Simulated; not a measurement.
C4H3BrS: results and run times by method

C4H3BrS (SMILES Brc1ccsc1) has 9 atoms, and is taken here as neutral and with spin multiplicity 1. A run at the CCSD(T)/def2-TZVPP level (256 basis functions) took 5.6 min, on 4 threads of an Arm Neoverse V1. Every run below took under ten minutes.

Neighbour distances: C–Br 1.88 Å, C–S 1.70 Å, C–C 1.36 to 1.42 Å, C–H 1.08 Å. Single points, run with an electronic-structure code. Hardware for each run: 4 threads of an Arm Neoverse V1.

Method     Basis                       Energy (hartree)  Correlation energy (hartree)  HOMO–LUMO gap (eV)  Dipole (D)  Wall time  Notes
LDA        def2-TZVPP (256 functions)  −3120.30389       –                             4.23                –           1.7 s
revPBE-D4  def2-TZVPP (256 functions)  −3126.33674       –                             4.28                –           2.8 s
B97M-V     def2-TZVPP (256 functions)  −3126.08151       –                             4.67                –           15 s
r²SCAN-D4  def2-TZVPP (256 functions)  −3126.50804       –                             4.60                1.35        7.5 s      also forces
BHLYP-D4   def2-TZVPP (256 functions)  −3126.53561       –                             8.04                –           5.5 s
HSE06-D4   def2-TZVPP (256 functions)  −3126.01304       –                             5.41                –           5.5 s
PBE0-D4    def2-TZVPP (256 functions)  −3126.02489       –                             6.18                –           4.8 s
PBE-QIDH   def2-TZVPP (256 functions)  −3125.59430       –                             –                   –           9.5 s      18 frozen orbitals
MP2        def2-QZVPP (477 functions)  −3124.73217       −1.45595                      –                   –           37 s       18 frozen orbitals
RPA@PBE    def2-TZVPP (256 functions)  −3124.81922       −1.67363                      –                   –           7.5 s      18 frozen orbitals
CCSD(T)    def2-TZVPP (256 functions)  −3124.36902       −1.15964                      –                   –           5.6 min    18 frozen orbitals

At the same numerical settings on the same kind of machine, PBE-QIDH/def2-TZVPP took about 5.6 times as long as LDA/def2-TZVPP, RPA@PBE/def2-TZVPP about 4.4 times and CCSD(T)/def2-TZVPP about 200 times. No ratio to LDA/def2-TZVPP is drawn for r²SCAN-D4/def2-TZVPP or MP2/def2-QZVPP, since the runs differ in settings.

The CCSD(T)/def2-TZVPP run was launched with:
    dft run in.yaml --threads 4 --pin off --events-out ev --progress --plain --max-ram 10444MiB

Times are wall-clock times, each measured once on a shared host, where other jobs can slow it. The program was a development build of December 2026, and later builds may differ in speed. Unless noted, its times include a search for a lower state from other starts. The results hold for the settings shown, and need not be converged.
